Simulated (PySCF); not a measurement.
# What KT2 and B3LYP cost for C5H7N3O

C5H7N3O (SMILES [H]N=Cc1nc(CC)no1) has 16 atoms, and is taken here as neutral and with spin multiplicity 1. A run at the B3LYP/def2-SVP level (161 basis functions) needed 11 s in PySCF, on 1 thread of an Arm Neoverse V2. Every run below took under a minute.

Neighbour distances include: N–O 1.35 Å, C–O 1.34 Å, C–N 1.26 to 1.36 Å, C–C 1.46 to 1.53 Å. Single point, run with PySCF 2.14.0 (with in-house routines). Settings: def2-SVP (161 functions); density fitting; continuum solvent, methanol. B3LYP took 11 s on 1 thread of an Arm Neoverse V2. Result: energy −433.85332 hartree, HOMO–LUMO gap 5.60 eV, dipole 2.12 D.

The geometry is the same as above. NMR calculation, computed with PySCF 2.14.0 (with in-house routines). Settings: pcSseg-1 (188 functions); density fitting; continuum solvent, methanol. KT2 took 20 s on 1 thread of an Arm Neoverse V2. Result: mean C shielding 80.9 ppm, mean H shielding 27.14 ppm, HOMO–LUMO gap 3.84 eV.

Times are wall-clock times, each measured once on a host shared with other jobs, which makes it rough. Results belong to these settings; their convergence is not shown here.
